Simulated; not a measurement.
# The cost of calculations on CH3B2Cl

CH3B2Cl (SMILES BC=BCl) has 7 atoms, and is taken here as neutral and with spin multiplicity 1. A geometry optimisation at the PBE0-D4/def2-TZVP level (148 basis functions) took 35 s, on 2 threads of an Intel Xeon Platinum 8488C (Sapphire Rapids). Every run below took under a minute.

Neighbour distances: B–Cl 1.63 Å, B–C 1.40 to 1.52 Å, C–H 1.08 Å, B–H 1.17 Å. Single points, run with an electronic-structure code. Each run used 1 thread of an Intel Xeon at 2.5 GHz (Skylake/Cascade Lake).

| Method | Basis | Energy (hartree) | Wall time | Notes |
| --- | --- | --- | --- | --- |
| r²SCAN-D4 | def2-SVP (75 functions) | −549.48462 | 3.3 s | no search from other starts |
| HF | STO-3G (27 functions) | −542.42481 | 0.63 s |  |

No cost ratio is given, since the runs differ in settings.

Neighbour distances at the start: B–Cl 1.63 Å, B–C 1.40 to 1.52 Å, C–H 1.08 Å, B–H 1.17 Å. Geometry optimisation, run with an electronic-structure code. Settings: def2-TZVP (148 functions). PBE0-D4 took 35 s on 2 threads of an Intel Xeon Platinum 8488C (Sapphire Rapids). Result: energy −549.59006 hartree, dipole 0.82 D.

The PBE0-D4/def2-TZVP run was launched with `dft run in.yaml --threads 2 --pin off --events-out ev --progress --plain --max-ram 4352MiB`.

Each time is the wall time of a single run on a shared host, where other jobs can slow it. The program was a development build of December 2026, and later builds may differ in speed. Unless noted, its times include a search for a lower state from other starts. The results hold for the settings shown, and need not be converged.
